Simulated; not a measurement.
# What PBE and r²SCAN cost for Ti2RuGe5

The system is a crystal of composition Ti2RuGe5. A run at the r²SCAN level (8 atoms, 8×8×4 k mesh) took 91 s, on 1 thread of an Intel Xeon at 2.5 GHz (Skylake/Cascade Lake). Every run below took under five minutes.

Cell: 8 atoms, space group P4/mmm, edges of 4.188, 4.188 and 7.338 Å, angles of 90°, 16.08 Å³ per atom. Single points with forces and stress, run with an electronic-structure code. Settings: no spin polarisation. Each one ran with 1 thread of an Intel Xeon at 2.5 GHz (Skylake/Cascade Lake).
- PBE (plane waves to 420 eV with PAW; 6×6×4 mesh): 27 s; no gap, pressure 0.1 GPa, largest force 0.014 eV/Å
- r²SCAN (plane waves to 500 eV with PAW; 8×8×4 mesh): 91 s; no gap, pressure −3.0 GPa, largest force 0.047 eV/Å

No cost ratio is given, since the runs differ in settings.

The r²SCAN run was launched with `dft run input.yaml --threads 1 --pin off --max-ram 2560MiB --backend cpu --events-out ev --progress --plain --runs-dir out`.

Each time is the wall time of a single run on a shared host, where other jobs can slow it. The program was a development build of December 2026, and later builds may differ in speed. Results belong to these settings; their convergence is not shown here.
